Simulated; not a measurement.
# How long does r²SCAN take for GaSiNH3?

GaSiNH3 (SMILES [NH]1[SiH][GaH]1) has 6 atoms, and is taken here as neutral and with spin multiplicity 2. A run at the r²SCAN-D4/def2-SVP level (79 basis functions) needed 9.3 s, on 1 thread of an AMD EPYC (Zen 3).

Neighbour distances include: Ga–Si 2.54 Å, Ga–N 2.04 Å, Si–N 1.69 Å, Ga–H 1.81 Å. Single points, run with an electronic-structure code. Settings: unrestricted. Hardware for each run: 1 thread of an AMD EPYC (Zen 3).
- r²SCAN-D4 (def2-SVP, 79 functions; no search from other starts): 9.3 s; energy −2270.38470 hartree
- HF (STO-3G, 35 functions): 24 s; energy −2241.95135 hartree

No ratio is drawn from the two times, since the runs differ in settings. ⟨S²⟩ of the unrestricted determinant reaches 2.25, against 0.75 for a pure spin state.

The r²SCAN-D4/def2-SVP run was launched with `dft run input.yaml --threads 1 --pin off --max-ram 2610MiB --events-out events.jsonl --progress --plain --runs-dir runs`.

Each time is the wall time of a single run on a host shared with other jobs, which makes it rough. The program was a development build of December 2026, and later builds may differ in speed. Unless noted, its times include a search for a lower state from other starts. Results belong to these settings; their convergence is not shown here.
